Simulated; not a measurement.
# How long does CCSD(T) take for C5H10OSi?

C5H10OSi (SMILES O=CC1CC([SiH3])C1) has 17 atoms, and is taken here as neutral and with spin multiplicity 1. A run at the CCSD(T)/def2-SVP level (152 basis functions) finished in 2.9 min, on 2 threads of an AMD EPYC (Zen 3). Every run below took under five minutes.

Neighbour distances include: Si–C 1.89 Å, C–O 1.21 Å, C–C 1.51 to 1.56 Å, Si–H 1.49 Å. Single points, computed with an electronic-structure code. Each one ran with 2 threads of an AMD EPYC (Zen 3).

| Method | Basis | Energy (hartree) | Correlation energy (hartree) | Wall time | Notes |
| --- | --- | --- | --- | --- | --- |
| MP2 | def2-TZVPP (368 functions) | −560.21404 | −1.18851 | 57 s | 11 frozen orbitals |
| CCSD(T) | def2-SVP (152 functions) | −559.69695 | −1.07543 | 2.9 min | 11 frozen orbitals |

No ratio is drawn from the two times, since the runs differ in settings.

Another geometry was used too. Neighbour distances include: Si–C 1.90 Å, C–O 1.20 Å, C–C 1.50 to 1.54 Å, Si–H 1.46 to 1.47 Å. Single point, run with an electronic-structure code. Settings: def2-SVP (152 functions); no search from other starts. r²SCAN-D4 took 11 s on 2 threads of an AMD EPYC (Zen 3). Result: energy −560.74152 hartree, HOMO–LUMO gap 4.55 eV.

The CCSD(T)/def2-SVP run was launched with `dft run input.yaml --threads 2 --pin off --max-ram 5220MiB --events-out events.jsonl --progress --plain --runs-dir runs`.

Times are wall-clock times, each measured once on a host shared with other jobs, which makes it rough. The program was a development build of December 2026, and later builds may differ in speed. Unless noted, its times include a search for a lower state from other starts. The results hold for the settings shown, and need not be converged.
